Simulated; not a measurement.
# How long does HSE06 take for In63GaP64?

The system is a supercell of composition In63GaP64 with a charge of −1 per cell. A run at the HSE06 level (128 atoms, 1×1×1 shifted k mesh) needed 6.8 min, on one NVIDIA H100 GPU and 4 threads of an AMD EPYC 7R13 (Zen 3), building on an earlier run. Every run below took under ten minutes.

Cell: 128 atoms, edges of 16.711 Å, angles of 60°, 25.78 Å³ per atom. Single points with forces, computed with an electronic-structure code. Settings: spin-polarised; total moment held. Each run used one NVIDIA H100 GPU and 4 threads of an AMD EPYC 7R13 (Zen 3).

| Method | Basis | k mesh | Gap (eV) | Largest force (eV/Å) | Net moment (μB) | Wall time | Notes |
| --- | --- | --- | --- | --- | --- | --- | --- |
| PBE | PAW (an earlier set), 420 eV | 2×2×2 shifted | none | 0.078 | 1.00 | 2.2 min | started from an earlier run; also populations, field gradients and analysis of states |
| r²SCAN | PAW (an earlier set), 500 eV | 2×2×2 shifted | none | 0.060 | 1.00 | 57 s |  |
| HSE06 | PAW (an earlier set), 420 eV | 1×1×1 shifted | – | 0.081 | – | 6.8 min | started from an earlier run; also populations, field gradients and analysis of states |

No ratio to PBE is drawn for r²SCAN or HSE06, since the runs differ in settings. At one k point in this cell, the results of HSE06 may be off.

Times are wall-clock times, each measured once on a shared host, where other jobs can slow it. Other jobs may have used the GPU too. The times of the program are those of a development build of December 2026. With spin, its times can include a search for a lower state. The results hold for the settings shown, and need not be converged.
